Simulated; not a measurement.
# GdFe4B: results and run times by method

The system is a crystal of composition GdFe4B. A relaxation of cell and atoms at the r²SCAN level (12 atoms, 9×9×6 k mesh) needed 3.2 min, on 8 threads of an Arm Neoverse V2. Every run below took under five minutes.

Starting cell: 12 atoms, space group P6/mmm, edges of 5.116, 5.116 and 7.062 Å, angles of 90°, 90° and 120°, 13.34 Å³ per atom. Relaxations of cell and atoms, run with an electronic-structure code. Further output: populations. Settings: spin-polarised.

| Method | Basis | k mesh | Relaxed volume (Å³/atom) | Gap (eV) | Net moment (μB) | Wall time | Hardware |
| --- | --- | --- | --- | --- | --- | --- | --- |
| PBE | PAW, 420 eV | 9×9×6 | 13.12 | none | 29.25 | 2.1 min | 8 threads, Arm Neoverse V1 |
| PBEsol | PAW, 420 eV | 6×6×4 | 12.45 | none | 0.04 | 1.7 min | 8 threads, Arm Neoverse V1 |
| r²SCAN | PAW, 500 eV | 9×9×6 | 13.23 | none | 31.00 | 3.2 min | 8 threads, Arm Neoverse V2 |

No ratio to PBE is drawn for r²SCAN, since the runs differ in hardware and settings.

The r²SCAN run was launched with `dft run input.yaml --threads 8 --pin off --max-ram 14336MiB --backend cpu --events-out ev --progress --plain --runs-dir out`.

Times are wall-clock times, each measured once on a shared host, where other jobs can slow it. The program was a development build of December 2026, and later builds may differ in speed. With spin, its times can include a search for a lower state. Some runs may not have reached the lowest state. The results hold for the settings shown, and need not be converged.
